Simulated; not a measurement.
# Ge2HOF: results and run times by method

Ge2HOF has 5 atoms, and is taken here as neutral and with spin multiplicity 1. A run at the CCSD(T)/def2-TZVP level (164 basis functions) finished in 29 s, on 2 threads of an Intel Xeon 6975P-C (Granite Rapids). Every run below took under a minute.

Neighbour distances: Ge–Ge 2.97 Å, Ge–F 1.90 Å, Ge–O 1.74 to 1.92 Å, Ge–H 1.61 Å. Single points, computed with an electronic-structure code. Hardware for each run: 2 threads of an Intel Xeon 6975P-C (Granite Rapids).

| Method | Basis | Energy (hartree) | Correlation energy (hartree) | HOMO–LUMO gap (eV) | Dipole (D) | Wall time | Notes |
| --- | --- | --- | --- | --- | --- | --- | --- |
| PBE0 | def2-TZVPD (197 functions) | −4329.11769 | – | 4.12 | 1.85 | 5.4 s | also forces |
| CCSD(T) | def2-TZVP (164 functions) | −4326.73950 | −0.98425 | – | – | 29 s | 20 frozen orbitals |

No ratio is drawn from the two times, since the runs differ in settings.

The CCSD(T)/def2-TZVP run was launched with `dft run input.yaml --threads 2 --pin off --max-ram 4350MiB --events-out events.jsonl --progress --plain --runs-dir runs`.

Each time is the wall time of a single run on a host shared with other jobs, which makes it rough. The program was a development build of December 2026, and later builds may differ in speed. Unless noted, its times include a search for a lower state from other starts. Results belong to these settings; their convergence is not shown here.
